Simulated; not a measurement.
How long does CCSD(T) take for CHFGaGe?

CHFGaGe (SMILES [F][GaH][C]#[Ge-]) has 5 atoms, and is taken here with a charge of −1 and with spin multiplicity 1. A run at the CCSD(T)/def2-SVPD level (127 basis functions) finished in 27 s, on 2 threads of an Arm Neoverse V1. Every run below took under a minute.

Neighbour distances: Ga–F 1.83 Å, Ge–C 1.73 Å, Ga–C 1.85 Å, Ga–H 1.58 Å. Single points, computed with an electronic-structure code. Each one ran with 2 threads of an Arm Neoverse V1.

Method   Basis                        Energy (hartree)  Correlation energy (hartree)  Wall time  Notes
MP2      def2-TZVPPD (202 functions)  −4137.46481       −0.89879                      6.0 s      20 frozen orbitals
CCSD(T)  def2-SVPD (127 functions)    −4136.70691       −0.81227                      27 s       20 frozen orbitals

No cost ratio is given, since the runs differ in settings.

Another geometry was used too. Neighbour distances: Ga–F 1.83 Å, Ge–C 1.74 Å, Ga–C 1.89 Å, Ga–H 1.67 Å. Single point, run with an electronic-structure code. Settings: def2-SVPD (127 functions); no search from other starts. r²SCAN-D4 took 2.2 s on 2 threads of an Arm Neoverse V1. Result: energy −4139.76209 hartree.

The CCSD(T)/def2-SVPD run was launched with:
    dft run input.yaml --threads 2 --pin off --max-ram 4350MiB --events-out events.jsonl --progress --plain --runs-dir runs

Each time is the wall time of a single run on a shared host, where other jobs can slow it. The times of the program are those of a development build of December 2026. Unless noted, its times include a search for a lower state from other starts. Results belong to these settings; their convergence is not shown here.
